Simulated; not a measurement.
# The cost of calculations on C5H5BrClF

C5H5BrClF (SMILES C=C1C(Br)CC1(F)Cl) has 13 atoms, and is taken here as neutral and with spin multiplicity 1. A run at the r²SCAN-D4/def2-SVP level (159 basis functions) took 2.9 s, on 4 threads of an Arm Neoverse V1.

Neighbour distances include: C–Br 1.95 Å, C–Cl 1.79 Å, C–F 1.36 Å, C–C 1.32 to 1.54 Å. Single points, run with an electronic-structure code. Hardware for each run: 4 threads of an Arm Neoverse V1.

| Method | Basis | Energy (hartree) | Wall time | Notes |
| --- | --- | --- | --- | --- |
| r²SCAN-D4 | def2-SVP (159 functions) | −3326.82226 | 2.9 s | no search from other starts |
| HF | STO-3G (62 functions) | −3287.18008 | 0.34 s |  |

No cost ratio is given, since the runs differ in settings.

The r²SCAN-D4/def2-SVP run was launched with `dft run input.yaml --threads 4 --pin off --max-ram 7830MiB --events-out events.jsonl --progress --plain --runs-dir runs`.

Each time is the wall time of a single run on a host shared with other jobs, which makes it rough. The times of the program are those of a development build of December 2026. Unless noted, its times include a search for a lower state from other starts. Results belong to these settings; their convergence is not shown here.
